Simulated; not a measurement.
Timings for NbIr3: PBE and r²SCAN

The system is a crystal of composition NbIr3. A relaxation of cell and atoms at the r²SCAN level (4 atoms, 12×12×12 k mesh) needed 93 s, on 1 thread of an Arm Neoverse V2. Every run below took under five minutes.

Starting cell: 4 atoms, space group Pm-3m, edges of 3.913 Å, angles of 90°, 14.98 Å³ per atom. Relaxations of cell and atoms, computed with an electronic-structure code. Settings: a 12×12×12 k mesh; no spin polarisation.

Method  Basis        Relaxed volume (Å³/atom)  Gap (eV)  Wall time  Hardware
PBE     PAW, 420 eV  15.08                     none      44 s       1 thread, Arm Neoverse V1
r²SCAN  PAW, 500 eV  14.82                     none      93 s       1 thread, Arm Neoverse V2

No ratio is drawn from the two times, since the runs differ in hardware and settings.

The r²SCAN run was launched with:
    dft run input.yaml --threads 1 --pin off --max-ram 2560MiB --backend cpu --events-out ev --progress --plain --runs-dir out

Times are wall-clock times, each measured once on a host shared with other jobs, which makes it rough. The times of the program are those of a development build of December 2026. Results belong to these settings; their convergence is not shown here.
